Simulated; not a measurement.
# The cost of calculations on SiNHO

SiNHO has 4 atoms, and is taken here as neutral and with spin multiplicity 5, which need not be its ground state. A run at the CCSD(T)/def2-QZVPP level (214 basis functions) finished in 54 s, on 4 threads of an Arm Neoverse V2. Every run below took under a minute.

Neighbour distances: Si–N 1.78 Å, N–O 1.34 Å, O–H 0.97 Å. Single points, run with an electronic-structure code. Settings: unrestricted.

| Method | Basis | Energy (hartree) | Correlation energy (hartree) | Wall time | Hardware | Notes |
| --- | --- | --- | --- | --- | --- | --- |
| PBE | cc-pVDZ (51 functions) | −419.53554 | – | 1.0 s | 1 thread, AMD EPYC 7R13 (Zen 3) |  |
| r²SCAN | cc-pVDZ (51 functions) | −419.73023 | – | 2.9 s | 1 thread, AMD EPYC 7R13 (Zen 3) |  |
| HF | cc-pVDZ (51 functions) | −418.61917 | – | 0.53 s | 1 thread, AMD EPYC 7R13 (Zen 3) |  |
| B3LYP | cc-pVDZ (51 functions) | −419.82746 | – | 1.4 s | 1 thread, AMD EPYC 7R13 (Zen 3) |  |
| PBE0 | cc-pVDZ (51 functions) | −419.55464 | – | 1.7 s | 1 thread, AMD EPYC 7R13 (Zen 3) |  |
| ωB97M-V | cc-pVDZ (51 functions) | −419.74475 | – | 6.0 s | 1 thread, AMD EPYC 7R13 (Zen 3) |  |
| B2PLYP | cc-pVDZ (51 functions) | −419.56959 | – | 1.9 s | 1 thread, AMD EPYC 7R13 (Zen 3) | 7 frozen orbitals |
| RPA@PBE | cc-pVDZ (51 functions) | −419.19916 | −0.62200 | 1.3 s | 1 thread, AMD EPYC 7R13 (Zen 3) | 7 frozen orbitals |
| CCSD(T) | cc-pVDZ (51 functions) | −419.02756 | −0.40839 | 3.6 s | 1 thread, AMD EPYC 7R13 (Zen 3) | 7 frozen orbitals |
| CCSD(T) | def2-QZVPP (214 functions) | −419.23241 | −0.54240 | 54 s | 4 threads, Arm Neoverse V2 | 7 frozen orbitals |
| CCSDT(Q) | cc-pVDZ (51 functions) | −419.03039 | −0.41122 | 8.5 s | 1 × NVIDIA H100 + 2 threads, AMD EPYC 7R13 (Zen 3) | 7 frozen orbitals |

No ratio to PBE/cc-pVDZ is drawn for the higher levels, because of different hardware or settings or searches for a lower state. CCSDT(Q)/cc-pVDZ lies 2.83 millihartree below CCSD(T)/cc-pVDZ. The T1 diagnostic reaches 0.053, so coupled cluster is less dependable here than usual.

The CCSD(T)/def2-QZVPP run was launched with `dft run in.yaml --threads 4 --pin off --events-out ev --progress --plain --max-ram 9574MiB`.

Times are wall-clock times, each measured once on a host shared with other jobs, which makes it rough. Other jobs may have used the GPU too. The times of the program are those of a development build of December 2026. Unless noted, its times include a search for a lower state from other starts. The results hold for the settings shown, and need not be converged.
